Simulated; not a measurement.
# Timings for C2H6FSi: LDA, CCSD(T) and more

C2H6FSi (SMILES [CH2]C[SiH2]F) has 10 atoms, and is taken here as neutral and with spin multiplicity 2. A run at the CCSD(T)/def2-TZVPP level (219 basis functions) finished in 7.0 min, on 4 threads of an Arm Neoverse N1. Every run below took under ten minutes.

Neighbour distances include: Si–F 1.61 Å, Si–C 1.88 Å, C–C 1.47 Å, Si–H 1.48 Å. Single points, run with an electronic-structure code. Settings: unrestricted. Each run used 4 threads of an Arm Neoverse N1.

| Method | Basis | Energy (hartree) | Correlation energy (hartree) | Dipole (D) | Wall time | Notes |
| --- | --- | --- | --- | --- | --- | --- |
| LDA | def2-TZVPP (219 functions) | −466.67513 | – | – | 2.2 s |  |
| revPBE-D4 | def2-TZVPP (219 functions) | −469.14443 | – | – | 4.1 s |  |
| B97M-V | def2-TZVPP (219 functions) | −469.13902 | – | – | 18 s |  |
| r²SCAN-D4 | def2-TZVPP (219 functions) | −469.13479 | – | 1.45 | 10 s | also forces |
| HSE06-D4 | def2-TZVPP (219 functions) | −468.91827 | – | – | 6.5 s |  |
| LC-ωPBE | def2-TZVPP (219 functions) | −469.05581 | – | – | 5.0 s |  |
| PBE0-D4 | def2-TZVPP (219 functions) | −468.93459 | – | – | 6.0 s |  |
| B2PLYP | def2-TZVPP (219 functions) | −468.99725 | – | – | 8.5 s | 8 frozen orbitals |
| MP2 | def2-QZVPP (421 functions) | −468.47980 | −0.74879 | – | 31 s | 8 frozen orbitals |
| RPA@PBE | def2-TZVPP (219 functions) | −468.83386 | −1.17186 | – | 8.5 s | 8 frozen orbitals |
| CCSD(T) | def2-TZVPP (219 functions) | −468.47396 | −0.76086 | – | 7.0 min | 8 frozen orbitals |

No ratio to LDA/def2-TZVPP is drawn for the higher levels, because of different settings or searches for a lower state.

The CCSD(T)/def2-TZVPP run was launched with `dft run in.yaml --threads 4 --pin off --events-out ev --progress --plain --max-ram 10444MiB`.

Times are wall-clock times, each measured once on a shared host, where other jobs can slow it. The program was a development build of December 2026, and later builds may differ in speed. Unless noted, its times include a search for a lower state from other starts. Results belong to these settings; their convergence is not shown here.
